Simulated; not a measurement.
How long does CCSD(T) take for AlHBr?

AlHBr has 3 atoms, and is taken here with a charge of +1 and with spin multiplicity 5, which need not be its ground state. A run at the CCSD(T)/def2-QZVPP level (189 basis functions) needed 45 min, on 1 thread of an Arm Neoverse V1.

Neighbour distances: Al–Br 2.38 Å, Al–H 1.77 Å. Single points, run with an electronic-structure code.

Method   Basis                       Energy (hartree)  Correlation energy (hartree)  Wall time  Hardware                                            Notes
BLYP     def2-QZVPP (189 functions)  −2816.73609       –                             18 s       1 thread, Arm Neoverse V1                           unrestricted
PBE      def2-QZVPP (189 functions)  −2816.18491       –                             17 s       1 thread, Arm Neoverse V1                           unrestricted
B97M-V   def2-QZVPP (189 functions)  −2816.17117       –                             2.1 min    1 thread, Arm Neoverse V1                           unrestricted
r²SCAN   def2-QZVPP (189 functions)  −2816.66943       –                             41 s       1 thread, Arm Neoverse V1                           unrestricted
HF       def2-QZVPP (189 functions)  −2814.50847       –                             35 s       1 thread, Arm Neoverse V1                           unrestricted
B3LYP    def2-QZVPP (189 functions)  −2816.74886       –                             16 s       1 thread, Arm Neoverse V1                           unrestricted
PBE0     def2-QZVPP (189 functions)  −2816.29398       –                             20 s       1 thread, Arm Neoverse V1                           unrestricted
ωB97M-V  def2-QZVPP (189 functions)  −2816.52330       –                             93 s       1 thread, Arm Neoverse V1                           unrestricted
B2PLYP   def2-QZVPP (189 functions)  −2816.16590       –                             29 s       1 thread, Arm Neoverse V1                           19 frozen orbitals; unrestricted
CCSD(T)  def2-TZVPP (104 functions)  −2814.64471       −0.20130                      12 s       1 × NVIDIA H100 + 2 threads, AMD EPYC 7R13 (Zen 3)  19 frozen orbitals; restricted open-shell
CCSD(T)  def2-QZVPP (189 functions)  −2814.71998       −0.21893                      45 min     1 thread, Arm Neoverse V1                           19 frozen orbitals; restricted open-shell

No ratio to PBE/def2-QZVPP is drawn for the higher levels, because of different hardware or settings or searches for a lower state.

The CCSD(T)/def2-QZVPP run was launched with:
    dft run in.yaml --threads 1 --pin off --events-out ev --progress --plain --max-ram 2393MiB

Each time is the wall time of a single run on a shared host, where other jobs can slow it. Other jobs may have used the GPU too. The program was a development build of December 2026, and later builds may differ in speed. Unless noted, its times include a search for a lower state from other starts. Results belong to these settings; their convergence is not shown here.
